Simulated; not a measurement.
# Co2Si4: results and run times by method

Co2Si4 has 6 atoms, and is taken here as neutral and with spin multiplicity 1. A run at the B2PLYP/def2-TZVP level (238 basis functions) finished in 35 s, on 4 threads of an Arm Neoverse V1, building on an earlier run.

Neighbour distances: Co–Si 2.14 to 2.45 Å, Si–Si 2.25 to 2.50 Å. Single points, run with an electronic-structure code. Settings: def2-TZVP (238 functions); no search from other starts; started from an earlier run. Hardware for each run: 4 threads of an Arm Neoverse V1.
- PBE-D4 (also forces): 7.0 s; energy −3922.59325 hartree, HOMO–LUMO gap 0.11 eV, dipole 1.79 D
- r²SCAN-D4: 15 s; energy −3923.42783 hartree, HOMO–LUMO gap 0.28 eV
- LC-ωPBE: 28 s; energy −3922.61734 hartree, HOMO–LUMO gap 5.61 eV
- PBE0-D4: 23 s; energy −3922.51993 hartree, HOMO–LUMO gap 1.86 eV
- B2PLYP (30 frozen orbitals): 35 s; energy −3922.62261 hartree

No ratio to PBE-D4 is drawn for the higher levels, since the runs differ in settings.

The B2PLYP run was launched with `dft run in.yaml --threads 4 --pin off --events-out ev --progress --plain --max-ram 4787MiB`.

Each time is the wall time of a single run on a host shared with other jobs, which makes it rough. The program was a development build of December 2026, and later builds may differ in speed. The results hold for the settings shown, and need not be converged.
